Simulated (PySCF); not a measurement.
# What WP04 and PBE0 cost for C5H10O

C5H10O (SMILES OCC1CCC1) has 16 atoms, and is taken here as neutral and with spin multiplicity 1. An NMR calculation at the PBE0/pcSseg-1 level (152 basis functions) took 16 s in PySCF, on 1 thread of an Arm Neoverse V1. Every run below took under a minute.

Neighbour distances: C–O 1.41 Å, C–C 1.52 to 1.54 Å, O–H 0.96 Å, C–H 1.09 to 1.10 Å. NMR calculations with field gradients, computed with PySCF 2.14.0 (with in-house routines). Settings: density fitting.

| Method | Basis | Mean C shielding (ppm) | Mean H shielding (ppm) | HOMO–LUMO gap (eV) | Wall time | Hardware |
| --- | --- | --- | --- | --- | --- | --- |
| PBE0 | pcSseg-1 (152 functions) | 151.3 | 29.55 | 8.93 | 16 s | 1 thread, Arm Neoverse V1 |
| WP04 | 6-31G* (104 functions) | 150.5 | 30.55 | 8.94 | 7.4 s | 1 thread, Intel Xeon 6975P-C (Granite Rapids) |

No ratio is drawn from the two times, since the runs differ in hardware and settings.

Times are wall-clock times, each measured once on a host shared with other jobs, which makes it rough. The results hold for the settings shown, and need not be converged.
